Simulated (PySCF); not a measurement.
# Timings for C6H5F: PBE, B3LYP and more

C6H5F (SMILES C#CC1C2C(F)C12) has 12 atoms, and is taken here as neutral and with spin multiplicity 1. An NMR calculation at the B3LYP/pcSseg-1 level (144 basis functions) finished in 22 s in PySCF, on 1 thread of an Arm Neoverse N1.

Neighbour distances: C–F 1.35 Å, C–C 1.21 to 1.50 Å, C–H 1.07 to 1.10 Å. NMR calculations, computed with PySCF 2.14.0 (with in-house routines). Settings: pcSseg-1 (144 functions); density fitting. Hardware for each run: 1 thread of an Arm Neoverse N1.
- B97-D: 30 s; mean C shielding 134.7 ppm, mean H shielding 29.03 ppm, HOMO–LUMO gap 6.31 eV
- PBE: 30 s; mean C shielding 133.1 ppm, mean H shielding 28.81 ppm, HOMO–LUMO gap 6.26 eV
- B3LYP: 22 s; mean C shielding 133.3 ppm, mean H shielding 28.99 ppm, HOMO–LUMO gap 7.96 eV
- LC-ωPBE: 37 s; mean C shielding 140.6 ppm, mean H shielding 28.88 ppm, HOMO–LUMO gap 13.52 eV
- WP04: 23 s; mean C shielding 127.1 ppm, mean H shielding 29.16 ppm, HOMO–LUMO gap 7.44 eV

At the same numerical settings on the same kind of machine, B3LYP took about 0.72 times as long as PBE. A ratio under one can come from fewer iterations or a quieter host.

Times are wall-clock times, each measured once on a host shared with other jobs, which makes it rough. Results belong to these settings; their convergence is not shown here.
